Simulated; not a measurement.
# Timings for Si32C31P: r²SCAN and HSE06

The system is a supercell of composition Si32C31P with a charge of +2 per cell. A run at the HSE06 level (64 atoms, 1×1×1 shifted k mesh) finished in 72 s, on one NVIDIA H100 GPU and 4 threads of an AMD EPYC 7R13 (Zen 3).

Cell: 64 atoms, edges of 8.714 Å, angles of 90°, 10.34 Å³ per atom. Single points with forces, populations and analysis of states, run with an electronic-structure code. Settings: a 1×1×1 shifted k mesh; spin-polarised; symmetry off. Each one ran with one NVIDIA H100 GPU and 4 threads of an AMD EPYC 7R13 (Zen 3).
- r²SCAN (plane waves to 500 eV with PAW): 22 s; gap 0.08 eV, largest force 0.183 eV/Å, net moment 1.00 μB
- HSE06 (plane waves to 420 eV with PAW): 72 s; largest force 0.120 eV/Å

No ratio is drawn from the two times, since the runs differ in settings. At one k point in this cell, the results of HSE06 may be off.

The HSE06 run was launched with `dft run in.yaml --threads 4 --pin off --max-ram 61750MiB --runs-dir r --events-out ev --progress --plain --backend cuda --devices 0, --max-vram 37GiB`.

Times are wall-clock times, each measured once on a host shared with other jobs, which makes it rough. Other jobs may have used the GPU too. The program was a development build of December 2026, and later builds may differ in speed. With spin, its times can include a search for a lower state. Gaps lie between the cell's highest filled and lowest empty level on the k mesh. The 1×1×1 mesh is coarse, and a denser one would cost more. The results hold for the settings shown, and need not be converged.
